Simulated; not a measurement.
# How long does r²SCAN take for LuOs2?

The system is a crystal of composition LuOs2. A relaxation of cell and atoms at the r²SCAN level (12 atoms, 12×12×6 k mesh) needed 2.4 min, on 4 threads of an AMD EPYC 9R45 (Zen 5).

Starting cell: 12 atoms, space group P6_3/mmc, edges of 5.298, 5.298 and 8.672 Å, angles of 90°, 90° and 120°, 17.57 Å³ per atom. Relaxations of cell and atoms, computed with an electronic-structure code. Settings: a 12×12×6 k mesh; no spin polarisation.
- PBE (plane waves to 420 eV with PAW): 13 min on 1 thread of an Arm Neoverse V1; relaxed volume 17.58 Å³/atom, no gap
- r²SCAN (plane waves to 500 eV with PAW): 2.4 min on 4 threads of an AMD EPYC 9R45 (Zen 5); relaxed volume 17.28 Å³/atom, no gap

No ratio is drawn from the two times, since the runs differ in hardware and settings.

The r²SCAN run was launched with `dft run input.yaml --threads 4 --pin off --max-ram 8192MiB --backend cpu --events-out ev --progress --plain --runs-dir out`.

Times are wall-clock times, each measured once on a shared host, where other jobs can slow it. The times of the program are those of a development build of December 2026. Results belong to these settings; their convergence is not shown here.
